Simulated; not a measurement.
# What PBE and B3LYP cost for C2H4FO

C2H4FO (SMILES [O]CCF) has 8 atoms, and is taken here as neutral and with spin multiplicity 2. A geometry optimisation at the B3LYP-D4/def2-TZVPP level (180 basis functions) finished in 99 s, on 4 threads of an Intel Xeon at 2.5 GHz (Skylake/Cascade Lake). Every run below took under five minutes.

Neighbour distances at the start: C–F 1.39 Å, C–O 1.34 Å, C–C 1.53 Å, C–H 1.11 to 1.13 Å. Geometry optimisations, run with an electronic-structure code. Settings: unrestricted.

| Method | Basis | Energy (hartree) | Dipole (D) | Wall time | Hardware |
| --- | --- | --- | --- | --- | --- |
| PBE-D4 | def2-SVP (76 functions) | −253.12714 | 0.45 | 11 s | 2 threads, AMD EPYC (Zen 3) |
| r²SCAN-D4 | def2-TZVPP (180 functions) | −253.58438 | 0.25 | 1.8 min | 4 threads, Intel Xeon at 2.5 GHz (Skylake/Cascade Lake) |
| HF | 6-31G* (68 functions) | −252.30719 | 0.03 | 14 s | 2 threads, AMD EPYC (Zen 3) |
| B3LYP-D4 | def2-TZVPP (180 functions) | −253.71997 | 0.22 | 99 s | 4 threads, Intel Xeon at 2.5 GHz (Skylake/Cascade Lake) |
| PBE0-D4 | def2-TZVPP (180 functions) | −253.44127 | 0.24 | 77 s | 4 threads, Intel Xeon at 2.5 GHz (Skylake/Cascade Lake) |

No ratio to PBE-D4/def2-SVP is drawn for r²SCAN-D4/def2-TZVPP, B3LYP-D4/def2-TZVPP or PBE0-D4/def2-TZVPP, since the runs differ in hardware and settings.

The B3LYP-D4/def2-TZVPP run was launched with `dft run input.yaml --threads 4 --pin off --max-ram 10240MiB --backend cpu --events-out ev --progress --plain --runs-dir out`.

Each time is the wall time of a single run on a shared host, where other jobs can slow it. The times of the program are those of a development build of December 2026. Unless noted, its times include a search for a lower state from other starts. The results hold for the settings shown, and need not be converged.
